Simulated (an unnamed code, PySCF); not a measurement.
# The cost of calculations on CH6OSSi

CH6OSSi (SMILES C[SiH](O)S) has 10 atoms, and is taken here as neutral and with spin multiplicity 1. A run at the CCSD(T)/def2-TZVPP level (230 basis functions) finished in 1.9 min in the unnamed code, on 2 threads of an Arm Neoverse V2.

Neighbour distances include: Si–S 2.14 Å, Si–O 1.65 Å, Si–C 1.85 Å, S–H 1.34 Å. Single points, run with the unnamed code. Each run used 2 threads of an Arm Neoverse V2.

| Method | Basis | Energy (hartree) | Correlation energy (hartree) | HOMO–LUMO gap (eV) | Dipole (D) | Wall time | Notes |
| --- | --- | --- | --- | --- | --- | --- | --- |
| LDA | def2-TZVPP (230 functions) | −801.32190 | – | 5.84 | – | 1.6 s |  |
| revPBE-D4 | def2-TZVPP (230 functions) | −804.64173 | – | 5.90 | – | 2.6 s |  |
| B97M-V | def2-TZVPP (230 functions) | −804.59861 | – | 6.45 | – | 12 s |  |
| r²SCAN-D4 | def2-TZVPP (230 functions) | −804.68153 | – | 6.56 | 0.75 | 6.5 s | also forces |
| HSE06-D4 | def2-TZVPP (230 functions) | −804.38765 | – | 7.26 | – | 3.9 s |  |
| PBE0-D4 | def2-TZVPP (230 functions) | −804.40821 | – | 8.04 | – | 3.8 s |  |
| r²SCAN0-D4 | def2-TZVPP (230 functions) | −804.66037 | – | 8.51 | – | 6.5 s |  |
| PBE-QIDH | def2-TZVPP (230 functions) | −804.21965 | – | – | – | 6.5 s | 12 frozen orbitals |
| MP2 | def2-QZVPP (434 functions) | −803.66781 | −0.77918 | – | – | 24 s | 12 frozen orbitals |
| RPA@PBE | def2-TZVPP (230 functions) | −804.01983 | −1.20764 | – | – | 6.5 s | 12 frozen orbitals |
| CCSD(T) | def2-TZVPP (230 functions) | −803.65950 | −0.79711 | – | – | 1.9 min | 12 frozen orbitals |

With matching settings and hardware, PBE-QIDH/def2-TZVPP took about 4.2 times as long as LDA/def2-TZVPP, RPA@PBE/def2-TZVPP about 4.2 times and CCSD(T)/def2-TZVPP about 73 times. No ratio to LDA/def2-TZVPP is drawn for r²SCAN-D4/def2-TZVPP or MP2/def2-QZVPP, since the runs differ in settings.

Neighbour distances include: Si–S 2.14 Å, Si–O 1.65 Å, Si–C 1.85 Å, S–H 1.34 Å. Single points, computed with PySCF 2.14.0. Each one ran with 1 thread of an Intel Xeon at 2.7 GHz.

| Method | Basis | Energy (hartree) | HOMO–LUMO gap (eV) | Dipole (D) | Notes |
| --- | --- | --- | --- | --- | --- |
| HF | def2-SVP (94 functions) | −802.47122 | 14.72 | 0.69 | also forces |
| PBE0 | def2-SVP (94 functions) | −804.01224 | 8.44 | 0.85 | also forces |
| B2PLYP | pcseg-1 (94 functions) | −804.25858 | – | – | 12 frozen orbitals |

The CCSD(T)/def2-TZVPP run was launched with `dft run in.yaml --threads 2 --pin off --events-out ev --progress --plain --max-ram 4352MiB`.

Times are wall-clock times, each measured once on a host shared with other jobs, which makes it rough. The times of the unnamed code are those of a development build of December 2026. Unless noted, its times include a search for a lower state from other starts. The results hold for the settings shown, and need not be converged.
